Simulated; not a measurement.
# What PBE and HSE06 cost for MgSi63C64

The system is a supercell of composition MgSi63C64 with a charge of +1 per cell. A run at the HSE06 level (128 atoms, 1×1×1 shifted k mesh) finished in 85 s, on one NVIDIA H100 GPU and 4 threads of an AMD EPYC 7R13 (Zen 3), building on an earlier run. Every run below took under five minutes.

Cell: 128 atoms, edges of 12.388 Å, angles of 60°, 10.50 Å³ per atom. Single points with forces, computed with an electronic-structure code. Settings: spin-polarised; total moment held. Each run used one NVIDIA H100 GPU and 4 threads of an AMD EPYC 7R13 (Zen 3).

| Method | Basis | k mesh | Gap (eV) | Largest force (eV/Å) | Net moment (μB) | Wall time | Notes |
| --- | --- | --- | --- | --- | --- | --- | --- |
| PBE | PAW (an earlier set), 420 eV | 2×2×2 shifted | none | 0.192 | 1.00 | 32 s | started from an earlier run; also populations, field gradients and analysis of states |
| r²SCAN | PAW (an earlier set), 500 eV | 2×2×2 shifted | 0.19 | 0.265 | 1.00 | 16 s |  |
| HSE06 | PAW (an earlier set), 420 eV | 1×1×1 shifted | – | 0.482 | – | 85 s | started from an earlier run; also populations, field gradients and analysis of states |

No ratio to PBE is drawn for r²SCAN or HSE06, since the runs differ in settings. At one k point in this cell, the results of HSE06 may be off.

Each time is the wall time of a single run on a shared host, where other jobs can slow it. Other jobs may have used the GPU too. The times of the program are those of a development build of December 2026. With spin, its times can include a search for a lower state. Gaps lie between the cell's highest filled and lowest empty level on the k mesh. The results hold for the settings shown, and need not be converged.
